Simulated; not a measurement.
What PBE and r²SCAN cost for Na4I3Cl

The system is a crystal of composition Na4I3Cl. A run at the r²SCAN level (8 atoms, 6×4×4 k mesh) finished in 28 s, on 1 thread of an Intel Xeon 6975P-C (Granite Rapids). Every run below took under a minute.

Cell: 8 atoms, space group Pmmm, edges of 4.455, 6.370 and 9.027 Å, angles of 90°, 32.02 Å³ per atom. Single points with forces and stress, computed with an electronic-structure code. Settings: no spin polarisation. Each one ran with 1 thread of an Intel Xeon 6975P-C (Granite Rapids).

Method  Basis        k mesh  Gap (eV)  Pressure (GPa)  Largest force (eV/Å)  Wall time
PBE     PAW, 420 eV  4×2×2   3.32      0.0             0.006                 5.5 s
r²SCAN  PAW, 500 eV  6×4×4   4.05      −0.6            0.013                 28 s

No ratio is drawn from the two times, since the runs differ in settings.

The r²SCAN run was launched with:
    dft run input.yaml --threads 1 --pin off --max-ram 2560MiB --backend cpu --events-out ev --progress --plain --runs-dir out

Times are wall-clock times, each measured once on a shared host, where other jobs can slow it. The program was a development build of December 2026, and later builds may differ in speed. Gaps are read on the k mesh, which can miss the band edges. Results belong to these settings; their convergence is not shown here.
